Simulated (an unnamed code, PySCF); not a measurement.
# Timings for C5H4O3: LDA, CCSD(T) and more

C5H4O3 (SMILES O=C(O)c1ccco1) has 12 atoms, and is taken here as neutral and with spin multiplicity 1. A run at the CCSD(T)/def2-TZVPP level (304 basis functions) needed 17 s in the unnamed code, on one NVIDIA H100 GPU and 2 threads of an AMD EPYC 7R13 (Zen 3).

Neighbour distances: C–O 1.20 to 1.36 Å, C–C 1.36 to 1.46 Å, O–H 0.97 Å, C–H 1.08 Å. Single points, computed with the unnamed code. Hardware for each run: one NVIDIA H100 GPU and 2 threads of an AMD EPYC 7R13 (Zen 3).

| Method | Basis | Energy (hartree) | Correlation energy (hartree) | HOMO–LUMO gap (eV) | Dipole (D) | Wall time | Notes |
| --- | --- | --- | --- | --- | --- | --- | --- |
| LDA | def2-TZVPP (304 functions) | −415.43796 | – | 3.95 | – | 6.5 s |  |
| BLYP-D4 | def2-TZVPP (304 functions) | −418.70041 | – | 3.94 | – | 8.0 s |  |
| B97M-V | def2-TZVPP (304 functions) | −418.72021 | – | 4.31 | – | 11 s |  |
| r²SCAN-D4 | def2-TZVPP (304 functions) | −418.56449 | – | 4.25 | 2.15 | 13 s | also forces |
| CAM-B3LYP-D4 | def2-TZVPP (304 functions) | −418.61008 | – | 8.21 | – | 10 s |  |
| HSE06-D4 | def2-TZVPP (304 functions) | −418.30015 | – | 5.09 | – | 13 s |  |
| PBE0-D4 | def2-TZVPP (304 functions) | −418.32077 | – | 5.86 | – | 8.5 s |  |
| B2PLYP | def2-TZVPP (304 functions) | −418.46806 | – | – | – | 7.5 s | 8 frozen orbitals |
| MP2 | def2-QZVPP (576 functions) | −418.01163 | −1.57686 | – | – | 9.0 s | 8 frozen orbitals |
| RPA@PBE | def2-TZVPP (304 functions) | −418.57734 | −2.24762 | – | – | 7.0 s | 8 frozen orbitals |
| CCSD(T) | def2-TZVPP (304 functions) | −417.96723 | −1.55036 | – | – | 17 s | 8 frozen orbitals |

No ratio to LDA/def2-TZVPP is drawn for the higher levels, because of different settings or a GPU on a shared host.

Neighbour distances: C–O 1.20 to 1.36 Å, C–C 1.36 to 1.46 Å, O–H 0.97 Å, C–H 1.08 Å. NMR calculations, computed with PySCF 2.14.0 (with in-house routines). Settings: pcSseg-2 (344 functions); density fitting. Hardware for each run: 1 thread of an AMD EPYC 9R45 (Zen 5).

| Method | Mean C shielding (ppm) | Mean H shielding (ppm) | HOMO–LUMO gap (eV) |
| --- | --- | --- | --- |
| KT3 | 49.0 | 24.79 | 3.97 |
| B97-2 | 42.3 | 24.64 | 5.55 |

The CCSD(T)/def2-TZVPP run was launched with `dft run in.yaml --threads 2 --pin off --events-out ev --progress --plain --max-ram 32768MiB --backend cuda --devices 0, --max-vram 18GiB`.

Times are wall-clock times, each measured once on a host shared with other jobs, which makes it rough. Other jobs may have used the GPU too. The unnamed code was a development build of December 2026, and later builds may differ in speed. Unless noted, its times include a search for a lower state from other starts. The results hold for the settings shown, and need not be converged.
